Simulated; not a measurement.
# How long does r²SCAN take for YMoB2?

The system is a crystal of composition YMoB2. A run at the r²SCAN level (4 atoms, 10×10×10 k mesh) finished in 2.5 min, on 1 thread of an Arm Neoverse N1.

Cell: 4 atoms, space group Amm2, edges of 3.142, 3.345 and 5.379 Å, angles of 108.1°, 90° and 90°, 13.43 Å³ per atom. Single points with forces, stress, Bader charges and fields on a grid, computed with an electronic-structure code. Settings: plane waves to 500 eV with PAW; a 10×10×10 k mesh; no spin polarisation. Each one ran with 1 thread of an Arm Neoverse N1.
- PBE: 1.9 min; no gap, pressure −1.3 GPa, largest force 0.092 eV/Å
- r²SCAN: 2.5 min; no gap, pressure −1.8 GPa, largest force 0.154 eV/Å

No ratio is drawn from the two times, since the runs differ in settings.

The r²SCAN run was launched with `dft run input.yaml --threads 1 --pin off --max-ram 2560MiB --backend cpu --events-out ev --progress --plain --runs-dir out`.

Times are wall-clock times, each measured once on a shared host, where other jobs can slow it. The program was a development build of December 2026, and later builds may differ in speed. The results hold for the settings shown, and need not be converged.
